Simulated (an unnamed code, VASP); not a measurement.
# Timings for RbLa: PBE and r²SCAN

The system is a crystal of composition RbLa. A run at the r²SCAN level (2 atoms, 8×8×8 k mesh) needed 3.7 min in VASP, with 1 MPI rank on an Intel Xeon Platinum 8375C (Ice Lake).

Starting cell: 2 atoms, space group Pm-3m, edges of 4.697 Å, angles of 90°, 51.82 Å³ per atom. Relaxation of cell and atoms, run with the unnamed code. Settings: plane waves to 420 eV with PAW; a 12×12×12 k mesh; no spin polarisation; PBE. Result: relaxed volume 51.17 Å³/atom, no gap.

Another cell: 2 atoms, space group Pm-3m, edges of 4.352 Å, angles of 90°, 41.20 Å³ per atom. Single point, computed with VASP 6.6.1. Settings: plane waves to 550 eV with PAW (La, Rb_sv); an 8×8×8 k mesh; no spin polarisation. r²SCAN took 3.7 min with 1 MPI rank on an Intel Xeon Platinum 8375C (Ice Lake). Result: no gap, pressure 3.2 GPa.

The time of r²SCAN includes a first step with PBE, which took 37 s.

Each step of the r²SCAN run was launched with `mpirun -np 1 vasp_std > vasp.out`.

Each time is the wall time of a single run on a shared host, where other jobs can slow it. The results hold for the settings shown, and need not be converged.
